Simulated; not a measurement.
# CH6AlSSi at 2 levels of theory: results, times and hardware

CH6AlSSi has 10 atoms, and is taken here with a charge of +1 and with spin multiplicity 1. A run at the CCSD(T)/def2-SVP level (98 basis functions) needed 3.9 s, on 2 threads of an Arm Neoverse V1. Every run below took under ten seconds.

Neighbour distances include: Si–S 2.32 Å, Al–S 2.40 Å, Al–Si 2.89 Å, Si–C 1.88 Å. Single points, run with an electronic-structure code. Hardware for each run: 2 threads of an Arm Neoverse V1.

| Method | Basis | Energy (hartree) | Correlation energy (hartree) | Wall time | Notes |
| --- | --- | --- | --- | --- | --- |
| MP2 | def2-TZVPP (241 functions) | −970.13090 | −0.53389 | 5.7 s | 16 frozen orbitals |
| CCSD(T) | def2-SVP (98 functions) | −969.71728 | −0.49127 | 3.9 s | 16 frozen orbitals |

No cost ratio is given, since the runs differ in settings.

The CCSD(T)/def2-SVP run was launched with `dft run input.yaml --threads 2 --pin off --max-ram 4350MiB --events-out events.jsonl --progress --plain --runs-dir runs`.

Times are wall-clock times, each measured once on a host shared with other jobs, which makes it rough. The times of the program are those of a development build of December 2026. Unless noted, its times include a search for a lower state from other starts. Results belong to these settings; their convergence is not shown here.
